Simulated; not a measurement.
# CH7BOSi: results and run times by method

CH7BOSi has 11 atoms, and is taken here with a charge of +1 and with spin multiplicity 2. A run at the B3LYP5/aug-cc-pVTZ level (349 basis functions) finished in 34 s, on 2 threads of an Arm Neoverse V2. Every run below took under a minute.

Neighbour distances include: Si–O 1.65 Å, B–Si 2.00 Å, C–O 1.41 Å, Si–H 1.50 Å. Single points, run with an electronic-structure code. Settings: unrestricted. Hardware for each run: 2 threads of an Arm Neoverse V2.
- B3LYP5 (aug-cc-pVTZ, 349 functions): 34 s; energy −431.44523 hartree
- revPBE0 (6-31G, 54 functions; also forces): 12 s; energy −431.26818 hartree

No cost ratio is given, since the runs differ in settings.

The B3LYP5/aug-cc-pVTZ run was launched with `dft run in.yaml --threads 2 --pin off --events-out ev --progress --plain --max-ram 4352MiB`.

Times are wall-clock times, each measured once on a host shared with other jobs, which makes it rough. The times of the program are those of a development build of December 2026. Unless noted, its times include a search for a lower state from other starts. The results hold for the settings shown, and need not be converged.
